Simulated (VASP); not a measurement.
# RbEuCl3 at 2 levels of theory: results, times and hardware

The system is a crystal of composition RbEuCl3. A run at the r²SCAN+U level (5 atoms, 4×4×4 k mesh) took 41 min in VASP, with 1 MPI rank on an Intel Xeon Platinum 8259CL (Cascade Lake).

Cell: 5 atoms, space group Pm-3m, edges of 5.656 Å, angles of 90°, 36.18 Å³ per atom. Single points with populations, computed with VASP 6.6.1. Settings: spin-polarised. Each one ran with 1 MPI rank on an Intel Xeon Platinum 8259CL (Cascade Lake).

| Method | Basis | k mesh | Gap (eV) | Pressure (GPa) | Net moment (μB) | Wall time | Notes |
| --- | --- | --- | --- | --- | --- | --- | --- |
| PBE | PAW (Cl, Eu, Rb_sv), 600 eV | 5×5×5 | 0.17 | −0.1 | 6.99 | 4.5 min | also fields on a grid |
| r²SCAN+U | PAW (Cl, Eu, Rb_sv), 800 eV | 4×4×4 | 1.24 | −0.5 | 7.00 | 41 min | U = 2 eV on Eu |

No cost ratio is given, since the runs differ in settings. The time of r²SCAN+U includes a first step with PBE, which took 12 min.

Each step of the r²SCAN+U run was launched with `mpirun -np 1 vasp_std > vasp.out`.

Each time is the wall time of a single run on a shared host, where other jobs can slow it. Gaps are read on the k mesh, which can miss the band edges. Results belong to these settings; their convergence is not shown here.
